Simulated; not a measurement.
# BSiHClF2 at 2 levels of theory: results, times and hardware

BSiHClF2 (SMILES F[BH-](F)[Si]Cl) has 6 atoms, and is taken here with a charge of −1 and with spin multiplicity 3, which need not be its ground state. A run at the r²SCAN-D4/def2-SVPD level (125 basis functions) needed 2.1 s, on 2 threads of an Intel Xeon 6975P-C (Granite Rapids). Every run below took under ten seconds.

Neighbour distances: Si–Cl 2.27 Å, B–Si 2.03 Å, B–F 1.41 Å, B–H 1.20 Å. Single points, computed with an electronic-structure code. Settings: unrestricted. Each run used 2 threads of an Intel Xeon 6975P-C (Granite Rapids).
- r²SCAN-D4 (def2-SVPD, 125 functions; no search from other starts): 2.1 s; energy −974.43345 hartree
- HF (STO-3G, 34 functions): 0.12 s; energy −961.19479 hartree

No ratio is drawn from the two times, since the runs differ in settings. The highest filled level lies above zero in at least one run, where the extra charge is then held only by the finite basis.

The r²SCAN-D4/def2-SVPD run was launched with `dft run input.yaml --threads 2 --pin off --max-ram 4350MiB --events-out events.jsonl --progress --plain --runs-dir runs`.

Each time is the wall time of a single run on a shared host, where other jobs can slow it. The times of the program are those of a development build of December 2026. Unless noted, its times include a search for a lower state from other starts. Results belong to these settings; their convergence is not shown here.
